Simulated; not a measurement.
Timings for InAlN2: PBE, HSE06 and more

The system is a crystal of composition InAlN2. A run at the HSE06 level (8 atoms, 4×4×4 k mesh) needed 67 s, on 4 threads of an AMD EPYC 9R45 (Zen 5). Every run below took under five minutes.

Cell: 8 atoms, space group Cm, edges of 6.348, 6.348 and 5.782 Å, angles of 117.8°, 117.8° and 30.2°, 12.82 Å³ per atom. Single points with forces, stress and bands on a path, computed with an electronic-structure code. Settings: no spin polarisation. Each one ran with 4 threads of an AMD EPYC 9R45 (Zen 5).

Method  Basis        k mesh  Gap (eV)  Pressure (GPa)  Largest force (eV/Å)  Wall time  Notes
PBE     PAW, 420 eV  8×8×6   1.24      4.2             0.101                 5.5 s
r²SCAN  PAW, 500 eV  8×8×6   1.62      0.0             0.001                 10 s       also fields on a grid
HSE06   PAW, 420 eV  4×4×4   2.34      −1.1            0.169                 67 s
PBE0    PAW, 420 eV  4×4×4   3.01      −1.2            0.175                 67 s

No ratio to PBE is drawn for r²SCAN, HSE06 or PBE0, since the runs differ in settings.

Starting cell: 8 atoms, space group Cm, edges of 5.753, 5.753 and 5.813 Å, angles of 99.6°, 99.6° and 33.5°, 13.08 Å³ per atom. Relaxation of cell and atoms, computed with an electronic-structure code. Settings: plane waves to 500 eV with PAW; an 8×8×4 k mesh; no spin polarisation. r²SCAN took 56 s on 4 threads of an Arm Neoverse V2. Result: relaxed volume 12.74 Å³/atom, gap 1.51 eV.

The HSE06 run was launched with:
    dft run input.yaml --threads 4 --pin off --max-ram 6451MiB --backend cpu --events-out ev --progress --plain --runs-dir out

Times are wall-clock times, each measured once on a host shared with other jobs, which makes it rough. The program was a development build of December 2026, and later builds may differ in speed. Gaps are read on the k mesh, which can miss the band edges. Results belong to these settings; their convergence is not shown here.
